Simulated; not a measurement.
# Timings for C4HF4NO: r²SCAN, CCSD(T) and more

C4HF4NO (SMILES Fc1ocnc1C(F)(F)F) has 11 atoms, and is taken here as neutral and with spin multiplicity 1. A run at the CCSD(T)/def2-SVP level (145 basis functions) needed 2.6 min, on 2 threads of an Intel Xeon at 2.5 GHz (Skylake/Cascade Lake). Every run below took under five minutes.

Neighbour distances include: C–F 1.31 to 1.35 Å, C–O 1.35 to 1.38 Å, C–N 1.30 to 1.39 Å, C–C 1.37 to 1.50 Å. Single points, computed with an electronic-structure code. Each run used 2 threads of an Intel Xeon at 2.5 GHz (Skylake/Cascade Lake).

| Method | Basis | Energy (hartree) | Correlation energy (hartree) | Wall time | Notes |
| --- | --- | --- | --- | --- | --- |
| MP2 | def2-TZVPP (324 functions) | −681.39962 | −2.02761 | 43 s | 10 frozen orbitals |
| CCSD(T) | def2-SVP (145 functions) | −680.19756 | −1.65129 | 2.6 min | 10 frozen orbitals |

No cost ratio is given, since the runs differ in settings.

Another geometry was used too. Neighbour distances include: C–F 1.31 to 1.34 Å, C–O 1.34 Å, C–N 1.29 to 1.37 Å, C–C 1.37 to 1.49 Å. Single point, run with an electronic-structure code. Settings: def2-SVP (145 functions); no search from other starts. r²SCAN-D4 took 6.9 s on 2 threads of an Intel Xeon at 2.5 GHz (Skylake/Cascade Lake). Result: energy −681.52003 hartree, HOMO–LUMO gap 5.33 eV.

The CCSD(T)/def2-SVP run was launched with `dft run input.yaml --threads 2 --pin off --max-ram 5220MiB --events-out events.jsonl --progress --plain --runs-dir runs`.

Each time is the wall time of a single run on a host shared with other jobs, which makes it rough. The times of the program are those of a development build of December 2026. Unless noted, its times include a search for a lower state from other starts. Results belong to these settings; their convergence is not shown here.
